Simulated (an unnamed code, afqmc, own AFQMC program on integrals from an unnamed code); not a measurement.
# What PBE and full CI cost for Al2

Al2 has 2 atoms, and is taken here with a charge of +1 and with spin multiplicity 2. A run at the full CI/cc-pVTZ level (68 basis functions) needed 1.8 min in the unnamed code, on 1 thread of an Arm Neoverse V2.

No bond of normal length joins Al and Al, which come within 3.24 Å. Single points, computed with the unnamed code.

| Method | Basis | Energy (hartree) | Correlation energy (hartree) | Wall time | Hardware | Notes |
| --- | --- | --- | --- | --- | --- | --- |
| PBE | cc-pVTZ (68 functions) | −484.29630 | – | 2.5 s | 1 thread, Arm Neoverse V2 | unrestricted |
| r²SCAN | cc-pVTZ (68 functions) | −484.50099 | – | 7.5 s | 1 thread, Arm Neoverse V2 | unrestricted |
| HF | cc-pVTZ (68 functions) | −483.59699 | – | 1.5 s | 1 thread, Arm Neoverse V2 | unrestricted |
| B3LYP | cc-pVTZ (68 functions) | −484.61306 | – | 2.8 s | 1 thread, Arm Neoverse V2 | unrestricted |
| PBE0 | cc-pVTZ (68 functions) | −484.33923 | – | 1.4 s | 1 thread, Arm Neoverse V2 | unrestricted |
| ωB97M-V | cc-pVTZ (68 functions) | −484.54727 | – | 8.5 s | 1 thread, Arm Neoverse V2 | unrestricted |
| B2PLYP | cc-pVTZ (68 functions) | −484.34052 | – | 2.3 s | 1 thread, Arm Neoverse V2 | 10 frozen orbitals; unrestricted |
| RPA@PBE | cc-pVTZ (68 functions) | −483.77046 | −0.18661 | 5.5 s | 1 thread, Arm Neoverse V2 | 10 frozen orbitals; unrestricted |
| FIC-NEVPT4(SD)(5,7) | 6-31G (26 functions) | −483.60958 | – | 4.7 s | 1 thread, Arm Neoverse V2 | frozen core; restricted open-shell |
| CCSD(T) | cc-pVTZ (68 functions) | −483.69502 | −0.09802 | 2.8 s | 1 thread, Arm Neoverse V2 | 10 frozen orbitals; unrestricted |
| CCSD(T) | cc-pVQZ (118 functions) | −483.70036 | −0.10040 | 2.9 s | 1 × NVIDIA H100 + 2 threads, AMD EPYC 7R13 (Zen 3) | 10 frozen orbitals; unrestricted; also forces |
| CCSD(T) | def2-QZVPP (140 functions) | −483.70142 | −0.10090 | 6.5 s | 4 threads, Arm Neoverse V2 | 10 frozen orbitals; unrestricted |
| CCSDT(Q) | cc-pVTZ (68 functions) | −483.69594 | −0.09893 | 18 s | 1 thread, Arm Neoverse V2 | 10 frozen orbitals; unrestricted |
| full CI | cc-pVTZ (68 functions) | −483.69594 | – | 1.8 min | 1 thread, Arm Neoverse V2 | 10 frozen orbitals; restricted open-shell |

No ratio to PBE/cc-pVTZ is drawn for the higher levels, because of different hardware or settings or searches for a lower state. CCSDT(Q)/cc-pVTZ lies 0.92 millihartree below CCSD(T)/cc-pVTZ.

Another geometry was used too. No bond of normal length joins Al and Al, which come within 3.03 Å. Single point, run with afqmc (an in-house AFQMC program). Settings: cc-pVDZ (36 functions); unrestricted; 5 correlated electrons; integrals made beforehand. AFQMC/HF (phaseless, with the HF trial state; statistical error 1.07 millihartree) result: energy −483.67074 hartree.

The geometry is the same as just above. Single points, computed with the unnamed code.

| Method | Basis | Energy (hartree) | Correlation energy (hartree) | Wall time | Hardware | Notes |
| --- | --- | --- | --- | --- | --- | --- |
| PBE | cc-pVTZ (68 functions) | −484.29469 | – | 1.8 s | 1 thread, AMD EPYC 7R13 (Zen 3) | unrestricted |
| MP2 | 6-31G (26 functions) | −483.58123 | −0.04554 | 0.15 s | 1 thread, Arm Neoverse V1 | 10 frozen orbitals; restricted open-shell; no search from other starts; density fitting; also forces |
| full CI | cc-pVTZ (68 functions) | −483.69505 | – | 24 s | 1 × NVIDIA H100 + 2 threads, AMD EPYC 7R13 (Zen 3) | 10 frozen orbitals; restricted open-shell |

No ratio to PBE/cc-pVTZ is drawn for MP2/6-31G or full CI/cc-pVTZ, since the runs differ in hardware and settings.

The full CI/cc-pVTZ (CPU) run was launched with `dft run in.yaml --threads 1 --pin off --events-out ev --progress --plain --max-ram 2393MiB`.

Each time is the wall time of a single run on a host shared with other jobs, which makes it rough. Other jobs may have used the GPU too. The times of the unnamed code are those of a development build of December 2026. Unless noted, its times include a search for a lower state from other starts. The results hold for the settings shown, and need not be converged.
